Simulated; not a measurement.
# C4H9InOS2: results and run times by method

C4H9InOS2 has 17 atoms, and is taken here with a charge of +1 and with spin multiplicity 2. A run at the PBE-QIDH/def2-TZVP level (333 basis functions) took 37 s, on 4 threads of an Arm Neoverse V2, building on an earlier run.

Neighbour distances include: In–S 2.62 to 2.65 Å, In–C 2.15 Å, C–S 1.70 to 1.71 Å, C–O 1.32 to 1.42 Å. Single points, computed with an electronic-structure code. Settings: def2-TZVP (333 functions); unrestricted; no search from other starts; core potential. Each run used 4 threads of an Arm Neoverse V2.

| Method | Energy (hartree) | Wall time | Notes |
| --- | --- | --- | --- |
| PBE-D4 | −1218.82340 | 25 s | started from an earlier run |
| PBE0-D4 | −1218.88860 | 37 s |  |
| PBE-QIDH | −1218.44459 | 37 s | 19 frozen orbitals; started from an earlier run |

No ratio to PBE-D4 is drawn for PBE0-D4 or PBE-QIDH, because of different settings or a start from an earlier run. ⟨S²⟩ of the unrestricted determinant reaches 0.92, against 0.75 for a pure spin state.

The PBE-QIDH run was launched with `dft run in.yaml --threads 4 --pin off --events-out ev --progress --plain --max-ram 4787MiB`.

Times are wall-clock times, each measured once on a host shared with other jobs, which makes it rough. The program was a development build of December 2026, and later builds may differ in speed. The results hold for the settings shown, and need not be converged.
